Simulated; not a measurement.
# CH7GeSi: results and run times by method

CH7GeSi (SMILES C[SiH2][GeH2-]) has 10 atoms, and is taken here with a charge of −1 and with spin multiplicity 1. A run at the CCSD(T)/def2-SVPD level (138 basis functions) needed 22 s, on 2 threads of an Arm Neoverse V1. Every run below took under a minute.

Neighbour distances include: Ge–Si 2.43 Å, Si–C 1.92 Å, Ge–H 1.60 to 1.61 Å, Si–H 1.52 Å. Single points, computed with an electronic-structure code. Hardware for each run: 2 threads of an Arm Neoverse V1.
- PBE0 (def2-TZVPD, 197 functions; also forces): 6.6 s; energy −2408.42799 hartree, HOMO–LUMO gap 4.33 eV
- MP2 (def2-TZVPPD, 258 functions; 15 frozen orbitals): 6.9 s; energy −2406.86095 hartree, correlation energy −0.59171 hartree
- CCSD(T) (def2-SVPD, 138 functions; 15 frozen orbitals): 22 s; energy −2406.44525 hartree, correlation energy −0.58408 hartree

No ratio to PBE0/def2-TZVPD is drawn for MP2/def2-TZVPPD or CCSD(T)/def2-SVPD, since the runs differ in settings.

Another geometry was used too. Neighbour distances include: Ge–Si 2.34 Å, Si–C 1.91 Å, Ge–H 1.64 Å, Si–H 1.49 to 1.50 Å. Single point, computed with an electronic-structure code. Settings: def2-SVPD (138 functions); no search from other starts. r²SCAN-D4 took 2.4 s on 2 threads of an Arm Neoverse V1. Result: energy −2408.40064 hartree.

The CCSD(T)/def2-SVPD run was launched with `dft run input.yaml --threads 2 --pin off --max-ram 4350MiB --events-out events.jsonl --progress --plain --runs-dir runs`.

Times are wall-clock times, each measured once on a shared host, where other jobs can slow it. The times of the program are those of a development build of December 2026. Unless noted, its times include a search for a lower state from other starts. The results hold for the settings shown, and need not be converged.
